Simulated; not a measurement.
# Tl3: results and run times by method

Tl3 has 3 atoms, and is taken here with a charge of +1 and with spin multiplicity 5, which need not be its ground state. A run at the RPA@PBE/def2-TZVP level (150 basis functions) needed 4.5 s, on 4 threads of an Arm Neoverse V1, building on an earlier run.

Neighbour distances: Tl–Tl 2.83 Å. Single points, computed with an electronic-structure code. Settings: def2-TZVP (150 functions); unrestricted; no search from other starts; core potential; started from an earlier run. Hardware for each run: 4 threads of an Arm Neoverse V1.

| Method | Energy (hartree) | Correlation energy (hartree) | Wall time | Notes |
| --- | --- | --- | --- | --- |
| PBE-D4 | −517.34685 | – | 2.1 s |  |
| revPBE-D4 | −517.49646 | – | 2.2 s |  |
| r²SCAN-D4 | −517.47703 | – | 4.6 s |  |
| B3LYP-D4 | −517.42369 | – | 3.6 s |  |
| HSE06-D4 | −517.23416 | – | 3.5 s |  |
| ωB97M-V | −516.97637 | – | 11 s |  |
| PBE-QIDH | −516.54556 | – | 4.8 s | 12 frozen orbitals |
| MP2 | −515.30274 | −1.01622 | 2.4 s | 12 frozen orbitals |
| RPA@PBE | −515.51814 | −1.30333 | 4.5 s | 12 frozen orbitals |

No ratio to PBE-D4 is drawn for the higher levels, because of a start from an earlier run.

The RPA@PBE run was launched with `dft run in.yaml --threads 4 --pin off --events-out ev --progress --plain --max-ram 3916MiB`.

Times are wall-clock times, each measured once on a host shared with other jobs, which makes it rough. The program was a development build of December 2026, and later builds may differ in speed. Results belong to these settings; their convergence is not shown here.
